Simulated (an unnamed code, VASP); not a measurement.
# Mg8HO8 at 2 levels of theory: results, times and hardware

The system is a supercell of composition Mg8HO8. A relaxation of the atoms at the r²SCAN level (17 atoms, 2×2×2 k mesh) finished in 33 s in the unnamed code, on 4 threads of an Intel Xeon 6975P-C (Granite Rapids).

Starting cell: 17 atoms, edges of 5.925 Å, angles of 60°, 8.65 Å³ per atom. Relaxation of the atoms, computed with the unnamed code. Further output: fields on a grid. Settings: plane waves to 500 eV with PAW (an earlier set); a 2×2×2 k mesh; spin-polarised. r²SCAN took 33 s on 4 threads of an Intel Xeon 6975P-C (Granite Rapids). Result: gap 0.74 eV, net moment 1.00 μB.

Another structure of this composition, at the start: 17 atoms, edges of 5.947 Å, angles of 60°, 8.75 Å³ per atom. Relaxation of the atoms, computed with VASP 6.6.1. Further output: populations. Settings: plane waves to 520 eV with PAW (H, Mg, O); a 2×2×2 k mesh; spin-polarised; PBE with 4 MPI ranks on an Intel Xeon 6975P-C (Granite Rapids). Result: no gap, net moment 0.75 μB.

A busy host probably lengthened the run of PBE.

The r²SCAN run was launched with `dft run input.yaml --threads 4 --pin off --max-ram 10240MiB --backend cpu --events-out ev --progress --plain --runs-dir out`.

Times are wall-clock times, each measured once on a host shared with other jobs, which makes it rough. The times of the unnamed code are those of a development build of December 2026. Gaps lie between the cell's highest filled and lowest empty level on the k mesh. The 2×2×2 mesh is coarse, and a denser one would cost more. Results belong to these settings; their convergence is not shown here.
